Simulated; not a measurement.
# What r²SCAN and HSE06 cost for Sc2O3

The system is a periodic cell of composition Sc2O3. A run at the HSE06 level (80 atoms, 1×1×1 k mesh) finished in 70 s, on one NVIDIA H100 GPU and 2 threads of an AMD EPYC 7R13 (Zen 3). Every run below took under five minutes.

Cell: 80 atoms, space group Ia-3, edges of 9.788 Å, angles of 90°, 11.72 Å³ per atom. Single points with forces, populations and analysis of states, run with an electronic-structure code. Settings: a 1×1×1 k mesh; no spin polarisation. Hardware for each run: one NVIDIA H100 GPU and 2 threads of an AMD EPYC 7R13 (Zen 3).
- r²SCAN (plane waves to 500 eV with PAW): 12 s; gap 4.46 eV, largest force 0.081 eV/Å
- HSE06 (plane waves to 420 eV with PAW): 70 s; gap 5.72 eV, largest force 0.069 eV/Å

No cost ratio is given, since the runs differ in settings.

The HSE06 run was launched with `dft run in.yaml --threads 2 --pin off --max-ram 20900MiB --runs-dir r --events-out ev --progress --plain --backend cuda --devices 0, --max-vram 18GiB`.

Times are wall-clock times, each measured once on a host shared with other jobs, which makes it rough. Other jobs may have used the GPU too. The times of the program are those of a development build of December 2026. Gaps are read on the k mesh, which can miss the band edges. The results hold for the settings shown, and need not be converged.
